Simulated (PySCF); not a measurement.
C4H4Cl2: results and run times by method

C4H4Cl2 (SMILES C=CC=C(Cl)Cl) has 10 atoms, and is taken here as neutral and with spin multiplicity 1. A run at the B3LYP/def2-TZVP level (222 basis functions) took 24 s in PySCF, on 1 thread of an Intel Xeon at 2.5 GHz. Every run below took under five minutes.

Neighbour distances: C–Cl 1.72 Å, C–C 1.34 to 1.45 Å, C–H 1.09 Å. NMR calculation with field gradients, computed with PySCF 2.14.0 (with in-house routines). Settings: pcSseg-2 (286 functions); density fitting. ωB97X-D took 2.0 min on 1 thread of an Intel Xeon at 2.5 GHz. Result: mean C shielding 42.9 ppm, mean H shielding 25.22 ppm, HOMO–LUMO gap 8.74 eV.

The geometry is the same as above. Single point, run with PySCF 2.14.0 (with in-house routines). Settings: def2-TZVP (222 functions); density fitting. B3LYP took 24 s on 1 thread of an Intel Xeon at 2.5 GHz. Result: energy −1075.30522 hartree, HOMO–LUMO gap 4.93 eV, dipole 1.36 D.

Each time is the wall time of a single run on a host shared with other jobs, which makes it rough. Results belong to these settings; their convergence is not shown here.
